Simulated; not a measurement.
# VAgP2Se6 at 2 levels of theory: results, times and hardware

The system is a crystal of composition VAgP2Se6. A run at the r²SCAN level (10 atoms, 6×6×4 k mesh) finished in 2.5 min, on 2 threads of an Arm Neoverse V1. Every run below took under five minutes.

Cell: 10 atoms, space group C2, edges of 6.437, 6.437 and 6.824 Å, angles of 98°, 98° and 121.7°, 23.07 Å³ per atom. Single points with forces, stress and bands on a path, run with an electronic-structure code. Settings: a 6×6×4 k mesh; no spin polarisation. Each one ran with 2 threads of an Arm Neoverse V1.

| Method | Basis | Gap (eV) | Pressure (GPa) | Largest force (eV/Å) | Wall time |
| --- | --- | --- | --- | --- | --- |
| PBE | PAW, 420 eV | none | 2.4 | 0.401 | 75 s |
| r²SCAN | PAW, 500 eV | 0.14 | 0.9 | 0.059 | 2.5 min |

No ratio is drawn from the two times, since the runs differ in settings.

The r²SCAN run was launched with `dft run input.yaml --threads 2 --pin off --max-ram 3686MiB --backend cpu --events-out ev --progress --plain --runs-dir out`.

Each time is the wall time of a single run on a shared host, where other jobs can slow it. The times of the program are those of a development build of December 2026. Gaps are read on the k mesh, which can miss the band edges. Results belong to these settings; their convergence is not shown here.
